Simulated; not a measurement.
# What PBE and HSE06 cost for Ti2SnC

The system is a crystal of composition Ti2SnC. A run at the HSE06 level (8 atoms, 6×6×2 k mesh) finished in 3.1 min, on one NVIDIA H100 GPU and 2 threads of an AMD EPYC 7R13 (Zen 3). Every run below took under five minutes.

Cell: 8 atoms, space group P6_3/mmc, edges of 3.170, 3.170 and 13.695 Å, angles of 90°, 90° and 120°, 14.90 Å³ per atom. Single points with forces and stress, computed with an electronic-structure code. Settings: a 6×6×2 k mesh; no spin polarisation.
- PBE (plane waves to 420 eV with PAW): 5.7 s on 1 thread of an Arm Neoverse V1; no gap, pressure 1.2 GPa, largest force 0.245 eV/Å
- r²SCAN (plane waves to 500 eV with PAW): 6.6 s on 2 threads of an Arm Neoverse V1; no gap, pressure −0.3 GPa, largest force 0.219 eV/Å
- HSE06 (plane waves to 420 eV with PAW; also bands on a path): 3.1 min on one NVIDIA H100 GPU and 2 threads of an AMD EPYC 7R13 (Zen 3); no gap, pressure −3.1 GPa, largest force 0.435 eV/Å
- PBE0 (plane waves to 420 eV with PAW; also fields on a grid): 49 s on one NVIDIA H100 GPU and 2 threads of an AMD EPYC 7R13 (Zen 3); no gap, pressure −3.5 GPa, largest force 0.452 eV/Å

No ratio to PBE is drawn for r²SCAN, HSE06 or PBE0, since the runs differ in hardware and settings.

The starting cell is the same as above. Relaxations of cell and atoms, computed with an electronic-structure code. Settings: a 10×10×2 k mesh; no spin polarisation.
- LDA (plane waves to 420 eV with PAW): 25 s on 4 threads of an Arm Neoverse V1; relaxed volume 14.16 Å³/atom, no gap
- r²SCAN (plane waves to 500 eV with PAW; also fields on a grid): 61 s on 4 threads of an Intel Xeon at 2.5 GHz (Skylake/Cascade Lake); relaxed volume 14.87 Å³/atom, no gap

No cost ratio is given, since the runs differ in hardware and settings.

The r²SCAN (relaxation) run was launched with `dft run input.yaml --threads 4 --pin off --max-ram 11264MiB --backend cpu --events-out ev --progress --plain --runs-dir out`.

Times are wall-clock times, each measured once on a shared host, where other jobs can slow it. Other jobs may have used the GPU too. The times of the program are those of a development build of December 2026. The results hold for the settings shown, and need not be converged.
